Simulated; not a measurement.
# Li65O32: results and run times by method

The system is a supercell of composition Li65O32 with a charge of −1 per cell. A run at the HSE06 level (97 atoms, 1×1×1 shifted k mesh) needed 22 s, on one NVIDIA GB200 GPU and 8 threads of an Arm Neoverse V2. Every run below took under five minutes.

Cell: 97 atoms, edges of 9.160 Å, angles of 90°, 7.92 Å³ per atom. Single point with forces, populations and analysis of states, run with an electronic-structure code. Settings: plane waves to 420 eV with PAW; a 1×1×1 shifted k mesh; spin-polarised; symmetry off. HSE06 took 22 s on one NVIDIA GB200 GPU and 8 threads of an Arm Neoverse V2. Result: gap 0.55 eV, largest force 0.049 eV/Å, net moment 2.00 μB.

At one k point in this cell, the results of HSE06 may be off.

Starting cell: 97 atoms, edges of 9.160 Å, angles of 90°, 7.92 Å³ per atom. Its atoms' positions may differ from those above. Relaxation of the atoms, run with an electronic-structure code. Further output: populations. Settings: plane waves to 420 eV with PAW; a 1×1×1 shifted k mesh; no spin polarisation; symmetry off. PBEsol took 1.7 min on 7 threads of an Arm Neoverse V2. Result: gap 0.17 eV.

The HSE06 run was launched with `dft run in.yaml --threads 8 --pin off --max-ram 118750MiB --runs-dir r --events-out ev --progress --plain --backend cuda --devices 0, --max-vram 170GiB`.

Times are wall-clock times, each measured once on a host shared with other jobs, which makes it rough. Other jobs may have used the GPU too. The program was a development build of December 2026, and later builds may differ in speed. With spin, its times can include a search for a lower state. Gaps lie between the cell's highest filled and lowest empty level on the k mesh. Some runs may not have reached the lowest state. The results hold for the settings shown, and need not be converged.
